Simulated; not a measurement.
# GaSi2H4: results and run times by method

GaSi2H4 has 7 atoms, and is taken here with a charge of −1 and with spin multiplicity 3, which need not be its ground state. A run at the r²SCAN-D4/def2-SVPD level (118 basis functions) took 5.4 s, on 2 threads of an Intel Xeon Platinum 8259CL (Cascade Lake).

Neighbour distances: Ga–Si 2.36 to 2.38 Å, Si–H 1.54 to 1.59 Å. No bond of normal length joins GaSi2H3 and H, which come within 2.01 Å. Single points, run with an electronic-structure code. Settings: unrestricted. Each run used 2 threads of an Intel Xeon Platinum 8259CL (Cascade Lake).
- r²SCAN-D4 (def2-SVPD, 118 functions; no search from other starts): 5.4 s; energy −2505.68759 hartree
- HF (STO-3G, 40 functions): 8.1 s; energy −2474.26813 hartree

No cost ratio is given, since the runs differ in settings. ⟨S²⟩ of the unrestricted determinant reaches 2.24, against 2.00 for a pure spin state.

The r²SCAN-D4/def2-SVPD run was launched with `dft run input.yaml --threads 2 --pin off --max-ram 4350MiB --events-out events.jsonl --progress --plain --runs-dir runs`.

Each time is the wall time of a single run on a host shared with other jobs, which makes it rough. The times of the program are those of a development build of December 2026. Unless noted, its times include a search for a lower state from other starts. The results hold for the settings shown, and need not be converged.
